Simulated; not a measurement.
# What HF and r²SCAN cost for C3H11BS

C3H11BS (SMILES [BH3-][SH+]CCC) has 16 atoms, and is taken here as neutral and with spin multiplicity 1. A run at the r²SCAN-D4/def2-SVP level (129 basis functions) needed 2.4 s, on 2 threads of an Intel Xeon Platinum 8259CL (Cascade Lake).

Neighbour distances include: C–S 1.84 Å, B–S 2.00 Å, C–C 1.52 Å, S–H 1.34 Å. Single points, run with an electronic-structure code. Each one ran with 2 threads of an Intel Xeon Platinum 8259CL (Cascade Lake).

| Method | Basis | Energy (hartree) | HOMO–LUMO gap (eV) | Wall time | Notes |
| --- | --- | --- | --- | --- | --- |
| r²SCAN-D4 | def2-SVP (129 functions) | −543.60265 | 6.31 | 2.4 s | no search from other starts |
| HF | STO-3G (40 functions) | −536.17269 | – | 0.30 s |  |

No cost ratio is given, since the runs differ in settings.

The r²SCAN-D4/def2-SVP run was launched with `dft run input.yaml --threads 2 --pin off --max-ram 6090MiB --events-out events.jsonl --progress --plain --runs-dir runs`.

Times are wall-clock times, each measured once on a host shared with other jobs, which makes it rough. The times of the program are those of a development build of December 2026. Unless noted, its times include a search for a lower state from other starts. Results belong to these settings; their convergence is not shown here.
